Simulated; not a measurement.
# What HF and r²SCAN cost for C3H8OSn

C3H8OSn (SMILES CCC[O][SnH]) has 13 atoms, and is taken here as neutral and with spin multiplicity 1. A run at the r²SCAN-D4/def2-SVP level (122 basis functions) needed 2.6 s, on 2 threads of an Arm Neoverse V2. Every run below took under ten seconds.

Neighbour distances include: Sn–O 2.00 Å, C–O 1.40 Å, C–C 1.52 Å, Sn–H 1.92 Å. Single points, run with an electronic-structure code. Hardware for each run: 2 threads of an Arm Neoverse V2.
- r²SCAN-D4 (def2-SVP, 122 functions; no search from other starts; core potential): 2.6 s; energy −408.46026 hartree, HOMO–LUMO gap 2.72 eV
- HF (STO-3G, 55 functions): 0.55 s; energy −6153.96053 hartree

No ratio is drawn from the two times, since the runs differ in settings.

The r²SCAN-D4/def2-SVP run was launched with `dft run input.yaml --threads 2 --pin off --max-ram 5220MiB --events-out events.jsonl --progress --plain --runs-dir runs`.

Each time is the wall time of a single run on a shared host, where other jobs can slow it. The program was a development build of December 2026, and later builds may differ in speed. Unless noted, its times include a search for a lower state from other starts. The results hold for the settings shown, and need not be converged.
